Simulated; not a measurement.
# How long does CCSD(T) take for CH2BNaSi?

CH2BNaSi has 6 atoms, and is taken here as neutral and with spin multiplicity 1. A run at the CCSD(T)/def2-TZVPP level (164 basis functions) needed 38 s, on 2 threads of an Intel Xeon Platinum 8259CL (Cascade Lake). Every run below took under a minute.

Neighbour distances include: Na–Si 2.66 Å, Si–C 1.84 Å, B–Si 1.93 Å, Na–C 2.49 Å. Single points, computed with an electronic-structure code. Settings: def2-TZVPP (164 functions). Each run used 2 threads of an Intel Xeon Platinum 8259CL (Cascade Lake).

| Method | Energy (hartree) | Correlation energy (hartree) | HOMO–LUMO gap (eV) | Wall time | Notes |
| --- | --- | --- | --- | --- | --- |
| PBE-D4 | −515.56255 | – | – | 3.7 s |  |
| r²SCAN-D4 | −515.81753 | – | – | 6.0 s |  |
| B3LYP-D4 | −515.95826 | – | – | 5.5 s |  |
| PBE0-D4 | −515.61003 | – | 3.14 | 4.9 s |  |
| ωB97M-V | −515.85096 | – | – | 13 s |  |
| CCSD(T) | −515.05654 | −0.59802 | – | 38 s | 8 frozen orbitals |

With matching settings and hardware, r²SCAN-D4 took about 1.6 times as long as PBE-D4, ωB97M-V about 3.6 times and CCSD(T) about 10 times.

The CCSD(T) run was launched with `dft run in.yaml --threads 2 --pin off --events-out ev --progress --plain --max-ram 4352MiB`.

Times are wall-clock times, each measured once on a host shared with other jobs, which makes it rough. The times of the program are those of a development build of December 2026. Unless noted, its times include a search for a lower state from other starts. Results belong to these settings; their convergence is not shown here.
